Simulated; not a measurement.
SiH2Cl3F: results and run times by method

SiH2Cl3F has 7 atoms, and is taken here as neutral and with spin multiplicity 1. A run at the CCSD(T)/def2-TZVPP level (227 basis functions) finished in 64 s, on 4 threads of a virtual AMD Turin. Every run below took under five minutes.

Neighbour distances: Si–Cl 2.02 to 2.05 Å, Si–H 1.47 Å, F–H 0.93 Å. No bond of normal length joins SiHCl3 and HF, which come within 2.35 Å. The geometry need not be a minimum. Single points, computed with an electronic-structure code. Hardware for each run: 4 threads of a virtual AMD Turin.

Method     Basis                       Energy (hartree)  Correlation energy (hartree)  HOMO–LUMO gap (eV)  Wall time  Notes
BLYP-D4    def2-TZVPP (227 functions)  −1771.38735       –                             –                   1.6 s
PBE-D4     def2-TZVPP (227 functions)  −1770.59415       –                             –                   2.0 s
B97M-V     def2-TZVPP (227 functions)  −1770.92880       –                             –                   4.7 s
r²SCAN-D4  def2-TZVPP (227 functions)  −1771.24245       –                             –                   2.9 s
HF         STO-3G (43 functions)       −1748.64975       –                             –                   0.25 s
B3LYP-D4   def2-TZVPP (227 functions)  −1771.47236       –                             –                   3.1 s
PBE0-D4    def2-TZVPP (227 functions)  −1770.73362       –                             9.34                3.0 s
ωB97M-V    def2-TZVPP (227 functions)  −1771.28620       –                             –                   5.5 s
PBE-QIDH   def2-TZVPP (227 functions)  −1770.38606       –                             –                   4.5 s      21 frozen orbitals
MP2        def2-QZVPP (397 functions)  −1769.39550       −1.05199                      –                   13 s       21 frozen orbitals
RPA@PBE    def2-TZVPP (227 functions)  −1769.76580       −1.53645                      –                   3.4 s      21 frozen orbitals
CCSD(T)    def2-TZVPP (227 functions)  −1769.34034       −1.04881                      –                   64 s       21 frozen orbitals

On like hardware and at like settings, PBE-QIDH/def2-TZVPP took about 2.3 times as long as PBE-D4/def2-TZVPP, RPA@PBE/def2-TZVPP about 1.7 times and CCSD(T)/def2-TZVPP about 32 times. No ratio to PBE-D4/def2-TZVPP is drawn for MP2/def2-QZVPP, since the runs differ in settings.

The CCSD(T)/def2-TZVPP run was launched with:
    dft run in.yaml --threads 4 --pin off --events-out ev --progress --plain --max-ram 9574MiB

Each time is the wall time of a single run on a shared host, where other jobs can slow it. The times of the program are those of a development build of December 2026. Unless noted, its times include a search for a lower state from other starts. Results belong to these settings; their convergence is not shown here.
